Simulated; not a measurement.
# Timings for CH5ClSi2: PBE and BHLYP

CH5ClSi2 (SMILES [SiH3][SiH]=CCl) has 9 atoms, and is taken here as neutral and with spin multiplicity 1. A geometry optimisation at the BHLYP-D4/def2-SVPD level (135 basis functions) took 1.8 min, on 1 thread of an Arm Neoverse N1. Every run below took under five minutes.

Neighbour distances at the start include: Si–Si 2.33 Å, C–Cl 1.75 Å, Si–C 1.75 Å, Si–H 1.50 Å. Geometry optimisations, run with an electronic-structure code. Settings: def2-SVPD (135 functions). Hardware for each run: 1 thread of an Arm Neoverse N1.
- PBE-D4: 31 s; energy −1079.35254 hartree, dipole 1.60 D
- BHLYP-D4: 1.8 min; energy −1079.86726 hartree, dipole 2.19 D

No cost ratio is given, because of possibly different numbers of steps.

The BHLYP-D4 run was launched with `dft run input.yaml --threads 1 --pin off --max-ram 2560MiB --backend cpu --events-out ev --progress --plain --runs-dir out`.

Each time is the wall time of a single run on a host shared with other jobs, which makes it rough. The times of the program are those of a development build of December 2026. Unless noted, its times include a search for a lower state from other starts. Results belong to these settings; their convergence is not shown here.
